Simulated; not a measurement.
CH2OSbSi at 2 levels of theory: results, times and hardware

CH2OSbSi (SMILES [CH2]=[Sb][Si]=O) has 6 atoms, and is taken here as neutral and with spin multiplicity 2. A run at the r²SCAN-D4/def2-SVP level (82 basis functions) finished in 6.6 s, on 1 thread of an Arm Neoverse V2.

Neighbour distances: Si–Sb 2.71 Å, C–Sb 1.97 Å, Si–O 1.51 Å, C–H 1.08 Å. Single points, computed with an electronic-structure code. Settings: unrestricted. Each one ran with 1 thread of an Arm Neoverse V2.

Method     Basis                    Energy (hartree)  Wall time  Notes
r²SCAN-D4  def2-SVP (82 functions)  −644.03646        6.6 s      no search from other starts; core potential
HF         STO-3G (48 functions)    −6649.30834       6.9 s

No ratio is drawn from the two times, since the runs differ in settings. ⟨S²⟩ of the unrestricted determinant reaches 1.66, against 0.75 for a pure spin state.

The r²SCAN-D4/def2-SVP run was launched with:
    dft run input.yaml --threads 1 --pin off --max-ram 2610MiB --events-out events.jsonl --progress --plain --runs-dir runs

Each time is the wall time of a single run on a shared host, where other jobs can slow it. The times of the program are those of a development build of December 2026. Unless noted, its times include a search for a lower state from other starts. The results hold for the settings shown, and need not be converged.
